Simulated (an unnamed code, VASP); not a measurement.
How long does HSE06 take for SnSi7O16?

The system is a supercell of composition SnSi7O16 with a charge of −1 per cell. A run at the HSE06 level (24 atoms, 1×1×1 shifted k mesh) took 30 s in the unnamed code, on 8 threads of an Arm Neoverse V2, building on an earlier run.

Cell: 24 atoms, edges of 8.726, 8.726 and 7.186 Å, angles of 65.7°, 65.7° and 48.6°, 15.27 Å³ per atom. Single points with forces, run with the unnamed code. Settings: a 1×1×1 shifted k mesh; spin-polarised; total moment held. Each one ran with 8 threads of an Arm Neoverse V2.

Method  Basis                         Gap (eV)  Largest force (eV/Å)  Net moment (μB)  Wall time  Notes
LDA     PAW (an earlier set), 420 eV  0.42      0.544                 1.00             3.2 s
PBE     PAW (an earlier set), 550 eV  0.60      0.029                 1.00             5.1 s
r²SCAN  PAW (an earlier set), 500 eV  1.07      0.413                 1.00             7.6 s
HSE06   PAW (an earlier set), 420 eV  1.79      0.570                 1.00             30 s       started from an earlier run; also populations, field gradients and analysis of states

No ratio to PBE is drawn for r²SCAN or HSE06, since the runs differ in settings. The gap is 1.37 eV wider with HSE06 than with LDA.

The cell is the same as above. Single points with forces, stress and populations, computed with VASP 6.6.1. Settings: a 1×1×1 shifted k mesh; spin-polarised; symmetry off; total moment held.

Method  Basis                      Largest force (eV/Å)  Net moment (μB)  Notes
LDA     PAW (O, Si, Sn_d), 520 eV  0.453                 1.00
r²SCAN  PAW (O, Si, Sn_d), 580 eV  0.399                 1.00             also fields on a grid
HSE06   PAW (O, Si, Sn_d), 520 eV  0.505                 1.00             PRECFOCK = Fast; also field gradients

The HSE06 (unnamed code) run was launched with:
    dft run input.yaml --threads 8 --pin off --max-ram 19783MiB --backend cpu --events-out ev --progress --plain --runs-dir out

Times are wall-clock times, each measured once on a host shared with other jobs, which makes it rough. The unnamed code was a development build of December 2026, and later builds may differ in speed. With spin, its times can include a search for a lower state. Gaps lie between the cell's highest filled and lowest empty level on the k mesh. The 1×1×1 mesh is coarse, and a denser one would cost more. The results hold for the settings shown, and need not be converged.
